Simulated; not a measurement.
# How long does CCSD(T) take for CH5BSi?

CH5BSi (SMILES B=[SiH]C) has 8 atoms, and is taken here as neutral and with spin multiplicity 1. A run at the CCSD(T)/def2-TZVPP level (174 basis functions) took 19 s, on 2 threads of an Arm Neoverse V1. Every run below took under a minute.

Neighbour distances include: Si–C 1.87 Å, B–Si 1.82 Å, Si–H 1.48 Å, C–H 1.09 Å. Single points, run with an electronic-structure code. Settings: def2-TZVPP (174 functions). Each run used 2 threads of an Arm Neoverse V1.

| Method | Energy (hartree) | Correlation energy (hartree) | HOMO–LUMO gap (eV) | Wall time | Notes |
| --- | --- | --- | --- | --- | --- |
| PBE-D4 | −355.12616 | – | – | 1.8 s |  |
| r²SCAN-D4 | −355.30380 | – | – | 2.9 s |  |
| B3LYP-D4 | −355.41722 | – | – | 2.1 s |  |
| PBE0-D4 | −355.16745 | – | 2.90 | 1.9 s |  |
| ωB97M-V | −355.30868 | – | – | 6.5 s |  |
| CCSD(T) | −354.76755 | −0.44920 | – | 19 s | 7 frozen orbitals |

At the same numerical settings on the same kind of machine, r²SCAN-D4 took about 1.6 times as long as PBE-D4, ωB97M-V about 3.6 times and CCSD(T) about 11 times.

The CCSD(T) run was launched with `dft run in.yaml --threads 2 --pin off --events-out ev --progress --plain --max-ram 4352MiB`.

Each time is the wall time of a single run on a host shared with other jobs, which makes it rough. The times of the program are those of a development build of December 2026. Unless noted, its times include a search for a lower state from other starts. The results hold for the settings shown, and need not be converged.
